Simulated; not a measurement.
# The cost of calculations on InH4O3F

InH4O3F has 9 atoms, and is taken here as neutral and with spin multiplicity 1. A geometry optimisation at the B3LYP-D4/def2-SVP level (102 basis functions) needed 85 s, on 2 threads of an Arm Neoverse V1.

Neighbour distances at the start: In–F 1.93 Å, In–O 1.99 to 2.00 Å, O–H 0.97 to 0.99 Å. No bond of normal length joins InH2O2F and H2O, which come within 2.12 Å. Geometry optimisation, computed with an electronic-structure code. Settings: def2-SVP (102 functions); core potential. B3LYP-D4 took 85 s on 2 threads of an Arm Neoverse V1. Result: energy −517.93244 hartree, dipole 3.02 D.

Neighbour distances at the start: In–F 1.94 Å, In–O 2.01 to 2.02 Å, O–H 0.98 to 0.99 Å. No bond of normal length joins InH2O2F and H2O, which come within 2.12 Å. Geometry optimisation, computed with an electronic-structure code. Settings: def2-SVP (102 functions); core potential. PBE-D4 took 42 s on 2 threads of an Arm Neoverse V2. Result: energy −517.53601 hartree, dipole 2.86 D.

The B3LYP-D4 run was launched with `dft run input.yaml --threads 2 --pin off --max-ram 3072MiB --backend cpu --events-out ev --progress --plain --runs-dir out`.

Each time is the wall time of a single run on a shared host, where other jobs can slow it. The times of the program are those of a development build of December 2026. Unless noted, its times include a search for a lower state from other starts. Results belong to these settings; their convergence is not shown here.
